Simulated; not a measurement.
# What PBE and r²SCAN cost for Ca4P2O

The system is a crystal of composition Ca4P2O. A relaxation of cell and atoms at the r²SCAN level (7 atoms, 8×8×8 k mesh) finished in 2.7 min, on 1 thread of an Arm Neoverse V1. Every run below took under five minutes.

Starting cell: 7 atoms, space group I4/mmm, edges of 8.169 Å, angles of 148°, 148° and 45.8°, 21.75 Å³ per atom. Relaxations of cell and atoms, run with an electronic-structure code. Settings: an 8×8×8 k mesh; no spin polarisation.

| Method | Basis | Relaxed volume (Å³/atom) | Gap (eV) | Wall time | Hardware |
| --- | --- | --- | --- | --- | --- |
| PBE | PAW, 420 eV | 21.87 | 1.28 | 3.2 min | 1 thread, Intel Xeon at 2.5 GHz (Skylake/Cascade Lake) |
| r²SCAN | PAW, 500 eV | 21.61 | 1.62 | 2.7 min | 1 thread, Arm Neoverse V1 |

No cost ratio is given, since the runs differ in hardware and settings.

The r²SCAN run was launched with `dft run input.yaml --threads 1 --pin off --max-ram 2560MiB --backend cpu --events-out ev --progress --plain --runs-dir out`.

Times are wall-clock times, each measured once on a shared host, where other jobs can slow it. The times of the program are those of a development build of December 2026. Gaps are read on the k mesh, which can miss the band edges. Results belong to these settings; their convergence is not shown here.
